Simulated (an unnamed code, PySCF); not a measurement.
# The cost of calculations on C4H7BO

C4H7BO (SMILES OB1C=CCC1) has 13 atoms, and is taken here as neutral and with spin multiplicity 1. A run at the CCSD(T)/def2-SVP level (119 basis functions) needed 26 s in the unnamed code, on 2 threads of an Intel Xeon at 2.7 GHz.

Neighbour distances include: B–O 1.36 Å, C–C 1.35 to 1.54 Å, B–C 1.56 to 1.58 Å, O–H 0.96 Å. Single points, computed with the unnamed code. Hardware for each run: 2 threads of an Intel Xeon at 2.7 GHz.
- MP2 (def2-TZVPP, 284 functions; 6 frozen orbitals): 14 s; energy −256.23226 hartree, correlation energy −0.98643 hartree
- CCSD(T) (def2-SVP, 119 functions; 6 frozen orbitals): 26 s; energy −255.84141 hartree, correlation energy −0.88280 hartree

No ratio is drawn from the two times, since the runs differ in settings.

Another geometry was used too. Neighbour distances include: B–O 1.34 Å, C–C 1.33 to 1.54 Å, B–C 1.56 to 1.60 Å, O–H 0.96 Å. NMR calculation, computed with PySCF 2.14.0 (with in-house routines). Settings: pcSseg-1 (137 functions); density fitting; continuum solvent, dichloromethane; CAM-B3LYP. Result: mean C shielding 90.5 ppm, mean H shielding 27.92 ppm, HOMO–LUMO gap 9.52 eV.

Neighbour distances include: B–O 1.34 Å, C–C 1.33 to 1.54 Å, B–C 1.56 to 1.60 Å, O–H 0.96 Å. Single point, computed with the unnamed code. Settings: def2-SVP (119 functions); no search from other starts. r²SCAN-D4 took 3.3 s on 2 threads of an Intel Xeon at 2.7 GHz. Result: energy −256.41818 hartree.

The CCSD(T)/def2-SVP run was launched with `dft run input.yaml --threads 2 --pin off --max-ram 4350MiB --events-out events.jsonl --progress --plain --runs-dir runs`.

Each time is the wall time of a single run on a shared host, where other jobs can slow it. The times of the unnamed code are those of a development build of December 2026. Unless noted, its times include a search for a lower state from other starts. Results belong to these settings; their convergence is not shown here.
